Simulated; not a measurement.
# How long does HSE06 take for Ga11Al5As16?

The system is a periodic cell of composition Ga11Al5As16. A run at the HSE06 level (128 atoms, 1×1×1 k mesh) took 3.8 min, on one NVIDIA GB300 GPU and 8 threads of an Arm Neoverse V2. Every run below took under five minutes.

Cell: 128 atoms, space group P1, edges of 16.019 Å, angles of 60°, 22.71 Å³ per atom. Single point with forces, populations and analysis of states, run with an electronic-structure code. Settings: plane waves to 420 eV with PAW; a 1×1×1 k mesh; no spin polarisation. HSE06 took 3.8 min on one NVIDIA GB300 GPU and 8 threads of an Arm Neoverse V2. Result: gap 1.83 eV, largest force 0.084 eV/Å.

Starting cell: 128 atoms, space group P1, edges of 16.021 Å, angles of 60°, 22.72 Å³ per atom. Relaxation of the atoms and part of the cell, run with an electronic-structure code. Further output: populations. Settings: plane waves to 420 eV with PAW; a 1×1×1 shifted k mesh; no spin polarisation. PBEsol took 12 s on one NVIDIA GB300 GPU and 8 threads of an Arm Neoverse V2. Result: relaxed volume 22.71 Å³/atom, gap 1.47 eV.

The HSE06 run was launched with `dft run in.yaml --threads 8 --pin off --max-ram 118750MiB --runs-dir r --events-out ev --progress --plain --backend cuda --devices 0,`.

Times are wall-clock times, each measured once on a host shared with other jobs, which makes it rough. Other jobs may have used the GPU too. The program was a development build of December 2026, and later builds may differ in speed. Gaps are read on the k mesh, which can miss the band edges. Results belong to these settings; their convergence is not shown here.
